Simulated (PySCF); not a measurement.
# What PBE and B3LYP cost for C3H12BrPSi2

C3H12BrPSi2 (SMILES CCC[Si]([SiH3])(P)Br) has 19 atoms, and is taken here as neutral and with spin multiplicity 1. A run at the B3LYP/def2-SVP level (188 basis functions) needed 14 s in PySCF, on 1 thread of an AMD EPYC 9R14 (Zen 4). Every run below took under a minute.

Neighbour distances include: Si–Br 2.28 Å, Si–P 2.26 Å, Si–Si 2.34 Å, Si–C 1.91 Å. Single point, computed with PySCF 2.14.0 (with in-house routines). Settings: def2-SVP (188 functions); density fitting. B3LYP took 14 s on 1 thread of an AMD EPYC 9R14 (Zen 4). Result: energy −3615.48882 hartree, HOMO–LUMO gap 6.24 eV, dipole 1.45 D.

Another geometry was used too. Neighbour distances include: Si–Br 2.27 Å, Si–P 2.24 Å, Si–Si 2.34 Å, Si–C 1.94 Å. Single point, computed with PySCF 2.14.0 (with in-house routines). Settings: pcseg-1 (183 functions); density fitting. PBE took 27 s on 1 thread of an AMD EPYC 9R14 (Zen 4). Result: energy −3614.72131 hartree, HOMO–LUMO gap 4.91 eV, dipole 1.92 D.

Each time is the wall time of a single run on a shared host, where other jobs can slow it. Results belong to these settings; their convergence is not shown here.
